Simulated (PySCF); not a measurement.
C7H4F4 at 2 levels of theory: results, times and hardware

C7H4F4 (SMILES C=C1C=CC(F)=C1C(F)(F)F) has 15 atoms, and is taken here as neutral and with spin multiplicity 1. An NMR calculation at the B3LYP/pcSseg-1 level (207 basis functions) finished in 31 s in PySCF, on 1 thread of an Arm Neoverse V2. Every run below took under a minute.

Neighbour distances: C–F 1.31 to 1.35 Å, C–C 1.34 to 1.49 Å, C–H 1.08 Å. NMR calculation, run with PySCF 2.14.0 (with in-house routines). Settings: pcSseg-1 (207 functions); density fitting; continuum solvent, dimethylsulfoxide. B3LYP took 31 s on 1 thread of an Arm Neoverse V2. Result: mean C shielding 41.4 ppm, mean H shielding 24.90 ppm, HOMO–LUMO gap 4.29 eV.

The geometry is the same as above. Single point, computed with PySCF 2.14.0 (with in-house routines). Settings: def2-SVP (174 functions); density fitting; continuum solvent, dimethylsulfoxide. HSE06 took 13 s on 1 thread of an Arm Neoverse V2. Result: energy −667.35251 hartree, HOMO–LUMO gap 3.90 eV, dipole 4.18 D.

Each time is the wall time of a single run on a host shared with other jobs, which makes it rough. The results hold for the settings shown, and need not be converged.
